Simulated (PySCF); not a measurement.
# What TPSS and PBE0 cost for C6H5FO2

C6H5FO2 (SMILES C#CC=C(F)OC(C)=O) has 14 atoms, and is taken here as neutral and with spin multiplicity 1. An NMR calculation at the PBE0/pcSseg-1 level (178 basis functions) needed 25 s in PySCF, on 1 thread of an Arm Neoverse V2.

Neighbour distances: C–F 1.34 Å, C–O 1.19 to 1.37 Å, C–C 1.20 to 1.50 Å, C–H 1.05 to 1.09 Å. NMR calculation with field gradients and fields on a grid, run with PySCF 2.14.0 (with in-house routines). Settings: pcSseg-1 (178 functions); density fitting. PBE0 took 25 s on 1 thread of an Arm Neoverse V2. Result: mean C shielding 82.7 ppm, mean H shielding 28.75 ppm, HOMO–LUMO gap 6.09 eV.

Another geometry was used too. Neighbour distances: C–F 1.32 Å, C–O 1.19 to 1.37 Å, C–C 1.20 to 1.50 Å, C–H 1.06 to 1.09 Å. Single point, computed with PySCF 2.14.0 (with in-house routines). Settings: 6-311G** (192 functions); density fitting; continuum solvent, acetonitrile. TPSS took 14 s on 1 thread of an Arm Neoverse V2. Result: energy −482.05579 hartree, HOMO–LUMO gap 4.12 eV, dipole 3.52 D.

Each time is the wall time of a single run on a host shared with other jobs, which makes it rough. Results belong to these settings; their convergence is not shown here.
